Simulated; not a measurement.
# Timings for Mg3Pr: PBE, r²SCAN and more

The system is a crystal of composition Mg3Pr. A run at the r²SCAN level (8 atoms, 6×6×8 k mesh) took 9.8 min, on 4 threads of an Arm Neoverse N1. Every run below took under ten minutes.

Cell: 8 atoms, space group P6_3/mmc, edges of 6.766, 6.766 and 5.219 Å, angles of 90°, 90° and 120°, 25.87 Å³ per atom. Single points with forces, stress, bands on a path, DOS, Bader charges, populations and fields on a grid, computed with an electronic-structure code. Settings: a 6×6×8 k mesh; no spin polarisation. Hardware for each run: 4 threads of an Arm Neoverse N1.

| Method | Basis | Gap (eV) | Pressure (GPa) | Largest force (eV/Å) | Wall time |
| --- | --- | --- | --- | --- | --- |
| PBE | PAW, 420 eV | none | 0.0 | 0.002 | 66 s |
| PBEsol | PAW, 420 eV | none | −1.2 | 0.028 | 66 s |
| r²SCAN | PAW, 500 eV | none | 0.0 | 0.027 | 9.8 min |

No ratio to PBE is drawn for r²SCAN, since the runs differ in settings.

The r²SCAN run was launched with `dft run input.yaml --threads 4 --pin off --max-ram 8192MiB --backend cpu --events-out ev --progress --plain --runs-dir out`.

Each time is the wall time of a single run on a host shared with other jobs, which makes it rough. The times of the program are those of a development build of December 2026. Results belong to these settings; their convergence is not shown here.
